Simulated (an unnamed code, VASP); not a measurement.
The cost of calculations on Rb2CdI4

The system is a crystal of composition Rb2CdI4. A relaxation of cell and atoms at the r²SCAN+rVV10 level (7 atoms, 4×4×6 k mesh) took 84 min in VASP, with 1 MPI rank on an Intel Xeon.

Starting cell: 7 atoms, space group P4/mmm, edges of 8.393, 8.393 and 4.650 Å, angles of 90°, 46.79 Å³ per atom. Relaxation of cell and atoms, computed with VASP 6.6.1. Settings: plane waves to 550 eV with PAW (Cd, I, Rb_sv); a 4×4×6 k mesh; no spin polarisation. r²SCAN+rVV10 took 84 min with 1 MPI rank on an Intel Xeon. Result: relaxed volume 46.80 Å³/atom, gap 2.02 eV.

The time of r²SCAN+rVV10 includes a first relaxation with PBE, which took 27 min.

Starting cell: 7 atoms, space group P1, edges of 8.418, 8.260 and 4.592 Å, angles of 90.5°, 91.8° and 89.8°, 45.59 Å³ per atom. Relaxation of cell and atoms, computed with the unnamed code. Settings: plane waves to 420 eV with PAW; a 2×2×4 k mesh; no spin polarisation; PBEsol. Result: relaxed volume 55.24 Å³/atom, gap 3.17 eV.

Each step of the r²SCAN+rVV10 run was launched with:
    mpirun -np 1 vasp_std > vasp.out

Times are wall-clock times, each measured once on a shared host, where other jobs can slow it. Gaps are read on the k mesh, which can miss the band edges. The results hold for the settings shown, and need not be converged.
